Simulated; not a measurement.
# LaB2C2 at 3 levels of theory: results, times and hardware

The system is a crystal of composition LaB2C2. A run at the r²SCAN level (10 atoms, 6×6×4 k mesh) needed 16 s, on 4 threads of an AMD EPYC (Zen 3). Every run below took under a minute.

Cell: 10 atoms, space group P4_2/mmc, edges of 3.832, 3.832 and 8.003 Å, angles of 90°, 11.75 Å³ per atom. Single points with forces, stress and populations, computed with an electronic-structure code. Settings: a 6×6×4 k mesh; no spin polarisation. Hardware for each run: 4 threads of an AMD EPYC (Zen 3).

| Method | Basis | Gap (eV) | Pressure (GPa) | Largest force (eV/Å) | Wall time | Notes |
| --- | --- | --- | --- | --- | --- | --- |
| LDA | PAW (an earlier set), 420 eV | none | −7.4 | 0.201 | 7.8 s |  |
| PBEsol | PAW (an earlier set), 420 eV | none | −3.8 | 0.183 | 8.2 s |  |
| r²SCAN | PAW (an earlier set), 500 eV | none | −0.3 | 0.104 | 16 s | also fields on a grid |

No ratio to LDA is drawn for r²SCAN, since the runs differ in settings.

The r²SCAN run was launched with `dft run input.yaml --threads 4 --pin off --max-ram 8192MiB --backend cpu --events-out ev --progress --plain --runs-dir out`.

Times are wall-clock times, each measured once on a host shared with other jobs, which makes it rough. The times of the program are those of a development build of December 2026. Results belong to these settings; their convergence is not shown here.
